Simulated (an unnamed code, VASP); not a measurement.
# How long does r²SCAN take for MgPbO2?

The system is a crystal of composition MgPbO2. A relaxation of cell and atoms at the r²SCAN+rVV10 level (4 atoms, 8×8×8 k mesh) finished in 60 s in the unnamed code, on 2 threads of an AMD EPYC 7R13 (Zen 3).

Starting cell: 4 atoms, space group R3m, edges of 6.662 Å, angles of 29.7°, 16.03 Å³ per atom. Relaxation of cell and atoms, run with the unnamed code. Settings: plane waves to 500 eV with PAW; an 8×8×8 k mesh; no spin polarisation. r²SCAN+rVV10 took 60 s on 2 threads of an AMD EPYC 7R13 (Zen 3). Result: relaxed volume 15.96 Å³/atom, gap 0.92 eV.

The cell is the same as at the start above. Single point with forces and stress, run with VASP 6.6.1. Settings: plane waves to 600 eV with PAW (Mg, O, Pb_d); an 8×8×8 k mesh; no spin polarisation; PBEsol. Result: gap 0.67 eV, pressure −0.1 GPa, largest force 0.040 eV/Å.

The r²SCAN+rVV10 run was launched with `dft run input.yaml --threads 2 --pin off --max-ram 29491MiB --backend cpu --events-out ev --progress --plain --runs-dir out`.

Times are wall-clock times, each measured once on a shared host, where other jobs can slow it. The times of the unnamed code are those of a development build of December 2026. Gaps are read on the k mesh, which can miss the band edges. Results belong to these settings; their convergence is not shown here.
